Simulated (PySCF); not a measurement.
How long does PBE0 take for C6H5F2O2?

C6H5F2O2 (SMILES C#CCC(C(=O)[O-])C(F)F) has 15 atoms, and is taken here with a charge of −1 and with spin multiplicity 1. A TDDFT calculation at the PBE0/def2-SVPD level (252 basis functions) took 25 s in PySCF, on 1 thread of an AMD EPYC 9R45 (Zen 5). Every run below took under a minute.

Neighbour distances: C–F 1.36 to 1.38 Å, C–O 1.23 Å, C–C 1.20 to 1.64 Å, C–H 1.05 to 1.10 Å. TDDFT calculations with polarisability, computed with PySCF 2.14.0 (with in-house routines). Settings: density fitting. Hardware for each run: 1 thread of an AMD EPYC 9R45 (Zen 5).

Method  Basis                      Lowest singlet excitation (eV)  HOMO–LUMO gap (eV)  Wall time  Notes
HSE06   pcSseg-0 (100 functions)   5.77                            6.09                12 s       1 singlet and 5 triplets
PBE0    def2-SVPD (252 functions)  5.41                            6.22                25 s       6 singlets and 2 triplets

No ratio is drawn from the two times, since the runs differ in settings.

Each time is the wall time of a single run on a shared host, where other jobs can slow it. The results hold for the settings shown, and need not be converged.
